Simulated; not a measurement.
# What PBE and CCSD(T) cost for Li2Al3

Li2Al3 has 5 atoms, and is taken here with a charge of +1 and with spin multiplicity 1. A run at the CCSD(T)/def2-TZVPP level (164 basis functions) finished in 18 s, on 2 threads of an Arm Neoverse V1, building on an earlier run. Every run below took under a minute.

Neighbour distances: Al–Al 2.47 to 2.95 Å, Li–Al 2.70 to 2.80 Å. Single points, computed with an electronic-structure code. Settings: no search from other starts. Each run used 2 threads of an Arm Neoverse V1.

| Method | Basis | Energy (hartree) | Correlation energy (hartree) | HOMO–LUMO gap (eV) | Wall time | Notes |
| --- | --- | --- | --- | --- | --- | --- |
| PBE-D4 | def2-TZVP (139 functions) | −741.68095 | – | 0.33 | 2.0 s | started from an earlier run |
| r²SCAN-D4 | def2-TZVP (139 functions) | −742.02001 | – | 0.41 | 4.5 s | started from an earlier run |
| PBE0-D4 | def2-TZVP (139 functions) | −741.74257 | – | 1.59 | 2.7 s | started from an earlier run |
| PBE0-DH | def2-SVPD (96 functions) | −741.39176 | – | – | 3.4 s | 15 frozen orbitals |
| CCSD(T) | def2-TZVPP (164 functions) | −740.77268 | −0.34760 | – | 18 s | 15 frozen orbitals; started from an earlier run |

No ratio to PBE-D4/def2-TZVP is drawn for the higher levels, because of different settings or a start from an earlier run.

The CCSD(T)/def2-TZVPP run was launched with `dft run in.yaml --threads 2 --pin off --events-out ev --progress --plain --max-ram 4352MiB`.

Each time is the wall time of a single run on a shared host, where other jobs can slow it. The times of the program are those of a development build of December 2026. Results belong to these settings; their convergence is not shown here.
